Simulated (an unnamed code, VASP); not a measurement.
# Timings for La2ScN3: r²SCAN

The system is a crystal of composition La2ScN3. A relaxation of cell and atoms at the r²SCAN+rVV10 level (6 atoms, 12×12×4 k mesh) took 2.2 min in the unnamed code, on 2 threads of an Arm Neoverse V1.

Starting cell: 6 atoms, space group P-6m2, edges of 3.652, 3.652 and 8.737 Å, angles of 90°, 90° and 120°, 16.82 Å³ per atom. Relaxation of cell and atoms, computed with the unnamed code. Settings: plane waves to 500 eV with PAW; a 12×12×4 k mesh; no spin polarisation. r²SCAN+rVV10 took 2.2 min on 2 threads of an Arm Neoverse V1. Result: relaxed volume 17.18 Å³/atom, no gap.

The cell is the same as at the start above. Single point with forces and stress, computed with VASP 6.6.1. Settings: plane waves to 600 eV with PAW (La, N, Sc_sv); a 6×6×4 k mesh; no spin polarisation; PBEsol. Result: no gap, pressure 0.0 GPa, largest force 0.007 eV/Å.

The r²SCAN+rVV10 run was launched with `dft run input.yaml --threads 2 --pin off --max-ram 2211MiB --backend cpu --events-out ev --progress --plain --runs-dir out`.

Each time is the wall time of a single run on a host shared with other jobs, which makes it rough. The times of the unnamed code are those of a development build of December 2026. The results hold for the settings shown, and need not be converged.
